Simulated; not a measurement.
# CH4BF2Ga at 11 levels of theory: results, times and hardware

CH4BF2Ga has 9 atoms, and is taken here as neutral and with spin multiplicity 1. A run at the CCSD(T)/def2-TZVPP level (228 basis functions) needed 2.1 min, on 4 threads of an AMD EPYC 7B13 (Zen 3). Every run below took under five minutes.

Neighbour distances include: Ga–B 2.14 Å, C–F 1.31 Å, B–C 1.46 Å, Ga–H 1.56 Å. Single points, run with an electronic-structure code. Each run used 4 threads of an AMD EPYC 7B13 (Zen 3).

| Method | Basis | Energy (hartree) | Correlation energy (hartree) | HOMO–LUMO gap (eV) | Dipole (D) | Wall time | Notes |
| --- | --- | --- | --- | --- | --- | --- | --- |
| BLYP-D4 | def2-TZVPP (228 functions) | −2190.00440 | – | 3.68 | – | 2.0 s |  |
| revPBE-D4 | def2-TZVPP (228 functions) | −2189.76338 | – | 3.81 | – | 1.9 s |  |
| B97M-V | def2-TZVPP (228 functions) | −2189.54282 | – | 4.13 | – | 6.0 s |  |
| r²SCAN-D4 | def2-TZVPP (228 functions) | −2189.83873 | – | 4.23 | 0.90 | 3.9 s | also forces |
| CAM-B3LYP-D4 | def2-TZVPP (228 functions) | −2190.00381 | – | 7.76 | – | 3.1 s |  |
| HSE06-D4 | def2-TZVPP (228 functions) | −2189.43177 | – | 4.86 | – | 3.0 s |  |
| PBE0-D4 | def2-TZVPP (228 functions) | −2189.44469 | – | 5.63 | – | 2.6 s |  |
| B2PLYP | def2-TZVPP (228 functions) | −2189.42856 | – | – | – | 4.7 s | 13 frozen orbitals |
| MP2 | def2-QZVPP (437 functions) | −2188.42543 | −1.32066 | – | – | 16 s | 13 frozen orbitals |
| RPA@PBE | def2-TZVPP (228 functions) | −2188.55583 | −1.58529 | – | – | 3.7 s | 13 frozen orbitals |
| CCSD(T) | def2-TZVPP (228 functions) | −2188.11928 | −1.06675 | – | – | 2.1 min | 13 frozen orbitals |

On like hardware and at like settings, B2PLYP/def2-TZVPP took about 2.4 times as long as BLYP-D4/def2-TZVPP, RPA@PBE/def2-TZVPP about 1.9 times and CCSD(T)/def2-TZVPP about 65 times. No ratio to BLYP-D4/def2-TZVPP is drawn for r²SCAN-D4/def2-TZVPP or MP2/def2-QZVPP, since the runs differ in settings.

The CCSD(T)/def2-TZVPP run was launched with `dft run in.yaml --threads 4 --pin off --events-out ev --progress --plain --max-ram 10444MiB`.

Each time is the wall time of a single run on a host shared with other jobs, which makes it rough. The program was a development build of December 2026, and later builds may differ in speed. Unless noted, its times include a search for a lower state from other starts. Results belong to these settings; their convergence is not shown here.
